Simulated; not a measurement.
# What HF and r²SCAN cost for Si2NH4ICl

Si2NH4ICl (SMILES [SiH2]N[SiH](Cl)I) has 9 atoms, and is taken here as neutral and with spin multiplicity 2. A run at the r²SCAN-D4/def2-SVP level (114 basis functions) needed 13 s, on 2 threads of an Intel Xeon at 2.5 GHz (Skylake/Cascade Lake).

Neighbour distances include: Si–I 2.47 Å, Si–Cl 2.01 Å, Si–N 1.71 to 1.75 Å, Si–H 1.45 to 1.46 Å. Single points, computed with an electronic-structure code. Settings: unrestricted. Each run used 2 threads of an Intel Xeon at 2.5 GHz (Skylake/Cascade Lake).

| Method | Basis | Energy (hartree) | Wall time | Notes |
| --- | --- | --- | --- | --- |
| r²SCAN-D4 | def2-SVP (114 functions) | −1393.76715 | 13 s | no search from other starts; core potential |
| HF | STO-3G (63 functions) | −7932.64022 | 7.2 s |  |

No cost ratio is given, since the runs differ in settings. A busy host probably lengthened the run of HF/STO-3G.

The r²SCAN-D4/def2-SVP run was launched with `dft run input.yaml --threads 2 --pin off --max-ram 4350MiB --events-out events.jsonl --progress --plain --runs-dir runs`.

Times are wall-clock times, each measured once on a host shared with other jobs, which makes it rough. The program was a development build of December 2026, and later builds may differ in speed. Unless noted, its times include a search for a lower state from other starts. The results hold for the settings shown, and need not be converged.
